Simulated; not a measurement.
# How long does CCSD(T) take for CH6AlFSSi?

CH6AlFSSi has 11 atoms, and is taken here as neutral and with spin multiplicity 1. A run at the CCSD(T)/def2-TZVPP level (272 basis functions) needed 2.4 min, on 4 threads of an Arm Neoverse V2.

Neighbour distances include: Si–S 2.28 Å, Al–S 2.47 Å, Al–Si 2.40 Å, Si–F 1.61 Å. Single points, run with an electronic-structure code. Each run used 4 threads of an Arm Neoverse V2.

| Method | Basis | Energy (hartree) | Correlation energy (hartree) | HOMO–LUMO gap (eV) | Dipole (D) | Wall time | Notes |
| --- | --- | --- | --- | --- | --- | --- | --- |
| PBE-D4 | def2-TZVPP (272 functions) | −1071.23280 | – | 3.86 | 1.41 | 2.7 s | also forces |
| r²SCAN-D4 | def2-TZVPP (272 functions) | −1071.69331 | – | 4.31 | 1.44 | 5.0 s | also forces |
| PBE0-D4 | def2-TZVPP (272 functions) | −1071.32378 | – | 5.77 | – | 3.5 s |  |
| ωB97M-V | def2-TZVPP (272 functions) | −1071.72182 | – | 9.59 | 1.18 | 12 s | also forces |
| ωB97X-V | def2-TZVPP (272 functions) | −1071.64524 | – | 10.04 | – | 8.0 s |  |
| B2PLYP | def2-TZVPP (272 functions) | −1071.37578 | – | – | – | 6.0 s | 17 frozen orbitals |
| MP2 | def2-QZVPP (504 functions) | −1070.25269 | −0.87748 | – | – | 22 s | 17 frozen orbitals |
| CCSD(T) | def2-TZVPP (272 functions) | −1070.23919 | −0.89799 | – | – | 2.4 min | 17 frozen orbitals |

At the same numerical settings on the same kind of machine, r²SCAN-D4/def2-TZVPP took about 1.9 times as long as PBE-D4/def2-TZVPP, and ωB97M-V/def2-TZVPP about 4.5 times. No ratio to PBE-D4/def2-TZVPP is drawn for the other higher levels, since the runs differ in settings.

The CCSD(T)/def2-TZVPP run was launched with `dft run in.yaml --threads 4 --pin off --events-out ev --progress --plain --max-ram 10444MiB`.

Each time is the wall time of a single run on a shared host, where other jobs can slow it. The times of the program are those of a development build of December 2026. Unless noted, its times include a search for a lower state from other starts. Results belong to these settings; their convergence is not shown here.
